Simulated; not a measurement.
# What PBE and CCSD(T) cost for CH4OSi2

CH4OSi2 has 8 atoms, and is taken here as neutral and with spin multiplicity 1. A run at the CCSD(T)/def2-TZVPP level (202 basis functions) took 45 s, on 2 threads of an Arm Neoverse V2. Every run below took under a minute.

Neighbour distances include: Si–Si 2.24 Å, Si–O 1.64 Å, Si–C 1.82 Å, C–O 1.48 Å. Single points, run with an electronic-structure code. Settings: def2-TZVPP (202 functions). Hardware for each run: 2 threads of an Arm Neoverse V2.

| Method | Energy (hartree) | Correlation energy (hartree) | HOMO–LUMO gap (eV) | Wall time | Notes |
| --- | --- | --- | --- | --- | --- |
| PBE-D4 | −694.29304 | – | – | 1.9 s |  |
| r²SCAN-D4 | −694.59643 | – | – | 4.0 s |  |
| B3LYP-D4 | −694.76123 | – | – | 2.3 s |  |
| PBE0-D4 | −694.34026 | – | 4.18 | 2.5 s |  |
| ωB97M-V | −694.62144 | – | – | 8.0 s |  |
| CCSD(T) | −693.59414 | −0.70466 | – | 45 s | 12 frozen orbitals |

On like hardware and at like settings, r²SCAN-D4 took about 2.1 times as long as PBE-D4, ωB97M-V about 4.1 times and CCSD(T) about 23 times.

The CCSD(T) run was launched with `dft run in.yaml --threads 2 --pin off --events-out ev --progress --plain --max-ram 4352MiB`.

Times are wall-clock times, each measured once on a shared host, where other jobs can slow it. The times of the program are those of a development build of December 2026. Unless noted, its times include a search for a lower state from other starts. Results belong to these settings; their convergence is not shown here.
